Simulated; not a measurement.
The cost of calculations on CHBClSi

CHBClSi (SMILES C#[B-][Si]Cl) has 5 atoms, and is taken here with a charge of −1 and with spin multiplicity 1. A run at the r²SCAN-D4/def2-SVPD level (99 basis functions) finished in 6.3 s, on 1 thread of an Intel Xeon at 2.5 GHz (Skylake/Cascade Lake).

Neighbour distances: Si–Cl 2.53 Å, B–Si 1.89 Å, B–C 1.33 Å, C–H 1.07 Å. Single points, computed with an electronic-structure code. Hardware for each run: 1 thread of an Intel Xeon at 2.5 GHz (Skylake/Cascade Lake).

Method     Basis                     Energy (hartree)  Wall time  Notes
r²SCAN-D4  def2-SVPD (99 functions)  −812.84869        6.3 s      no search from other starts
HF         STO-3G (29 functions)     −802.29173        0.87 s

No ratio is drawn from the two times, since the runs differ in settings.

The r²SCAN-D4/def2-SVPD run was launched with:
    dft run input.yaml --threads 1 --pin off --max-ram 2610MiB --events-out events.jsonl --progress --plain --runs-dir runs

Times are wall-clock times, each measured once on a host shared with other jobs, which makes it rough. The times of the program are those of a development build of December 2026. Unless noted, its times include a search for a lower state from other starts. The results hold for the settings shown, and need not be converged.
